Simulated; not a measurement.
# Timings for ZrH2O: PBE, CCSDT(Q) and more

ZrH2O has 4 atoms, and is taken here as neutral and with spin multiplicity 7, which need not be its ground state. A run at the CCSDT(Q)/def2-SVP level (55 basis functions) needed 2.3 min, on 1 thread of an Arm Neoverse V1. Every run below took under five minutes.

Neighbour distances: Zr–O 2.32 Å, O–H 0.96 Å. Single points, computed with an electronic-structure code. Settings: def2-SVP (55 functions); core potential. Each one ran with 1 thread of an Arm Neoverse V1.

| Method | Energy (hartree) | Correlation energy (hartree) | Dipole (D) | Wall time | Notes |
| --- | --- | --- | --- | --- | --- |
| BLYP | −122.90282 | – | – | 25 s | unrestricted |
| PBE | −122.88373 | – | – | 23 s | unrestricted |
| B97M-V | −122.94211 | – | – | 2.0 min | unrestricted |
| r²SCAN | −122.94966 | – | 2.58 | 62 s | unrestricted; also forces |
| HF | −122.12910 | – | – | 4.0 s | unrestricted |
| B3LYP | −122.96958 | – | – | 9.0 s | unrestricted |
| PBE0 | −122.86774 | – | 2.63 | 15 s | unrestricted; also forces |
| ωB97M-V | −122.82725 | – | 2.72 | 87 s | unrestricted; also forces |
| B2PLYP | −122.71530 | – | – | 37 s | 5 frozen orbitals; unrestricted |
| MP2 | −122.31491 | −0.19492 | – | 8.0 s | 5 frozen orbitals; restricted open-shell |
| RPA@PBE | −122.48515 | −0.37700 | – | 34 s | 5 frozen orbitals; unrestricted |
| CCSD(T) | −122.34539 | −0.21628 | – | 58 s | 5 frozen orbitals; unrestricted; also forces |
| CCSDT(Q) | −122.34627 | −0.21717 | – | 2.3 min | 5 frozen orbitals; unrestricted |

No ratio to PBE is drawn for the higher levels, because of different settings or searches for a lower state. CCSDT(Q) lies 0.88 millihartree below CCSD(T).

The CCSDT(Q) run was launched with `dft run in.yaml --threads 1 --pin off --events-out ev --progress --plain --max-ram 2393MiB`.

Each time is the wall time of a single run on a shared host, where other jobs can slow it. The program was a development build of December 2026, and later builds may differ in speed. Unless noted, its times include a search for a lower state from other starts. Results belong to these settings; their convergence is not shown here.
